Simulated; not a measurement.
C6H15NbO3Se: results and run times by method

C6H15NbO3Se has 26 atoms, and is taken here with a charge of +1 and with spin multiplicity 2. A run at the PBE0-D4/def2-SVP level (264 basis functions) finished in 67 s, on 4 threads of an Arm Neoverse V2. Every run below took under five minutes.

Neighbour distances include: Nb–Se 2.31 Å, Nb–O 1.88 Å, C–O 1.41 Å, C–C 1.52 Å. Single points, run with an electronic-structure code. Settings: def2-SVP (264 functions); unrestricted; no search from other starts; core potential. Hardware for each run: 4 threads of an Arm Neoverse V2.

Method     Energy (hartree)  Wall time  Notes
PBE-D4     −2920.27924       36 s       started from an earlier run
revPBE-D4  −2920.93016       35 s       started from an earlier run
PBE0-D4    −2920.33620       67 s

No ratio to PBE-D4 is drawn for PBE0-D4, since the runs differ in settings.

The PBE0-D4 run was launched with:
    dft run in.yaml --threads 4 --pin off --events-out ev --progress --plain --max-ram 6963MiB

Each time is the wall time of a single run on a host shared with other jobs, which makes it rough. The times of the program are those of a development build of December 2026. The results hold for the settings shown, and need not be converged.
